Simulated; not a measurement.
ZrB107N108 at 3 levels of theory: results, times and hardware

The system is a supercell of composition ZrB107N108 with a charge of +1 per cell. A run at the HSE06 level (216 atoms, 1×1×1 shifted k mesh) took 60 s, on one NVIDIA GB200 GPU and 8 threads of an Arm Neoverse V2. Every run below took under five minutes.

Cell: 216 atoms, edges of 10.817 Å, angles of 90°, 5.86 Å³ per atom. Single points with forces, populations and analysis of states, computed with an electronic-structure code. Settings: a 1×1×1 shifted k mesh; no spin polarisation; symmetry off.

Method  Basis        Gap (eV)  Largest force (eV/Å)  Wall time  Hardware
PBE     PAW, 420 eV  4.08      0.041                 7.1 s      1 × NVIDIA H100 + 4 threads, AMD EPYC 7R13 (Zen 3)
r²SCAN  PAW, 500 eV  4.52      0.142                 11 s       1 × NVIDIA H100 + 4 threads, AMD EPYC 7R13 (Zen 3)
HSE06   PAW, 420 eV  5.51      0.256                 60 s       1 × NVIDIA GB200 + 8 threads, Arm Neoverse V2

No ratio to PBE is drawn for r²SCAN or HSE06, since the runs differ in hardware or settings. From PBE to HSE06 the gap goes from 4.08 to 5.51 eV.

The HSE06 run was launched with:
    dft run in.yaml --threads 8 --pin off --max-ram 118750MiB --runs-dir r --events-out ev --progress --plain --backend cuda --devices 0, --max-vram 170GiB

Each time is the wall time of a single run on a shared host, where other jobs can slow it. Other jobs may have used the GPU too. The program was a development build of December 2026, and later builds may differ in speed. Gaps lie between the cell's highest filled and lowest empty level on the k mesh. The results hold for the settings shown, and need not be converged.
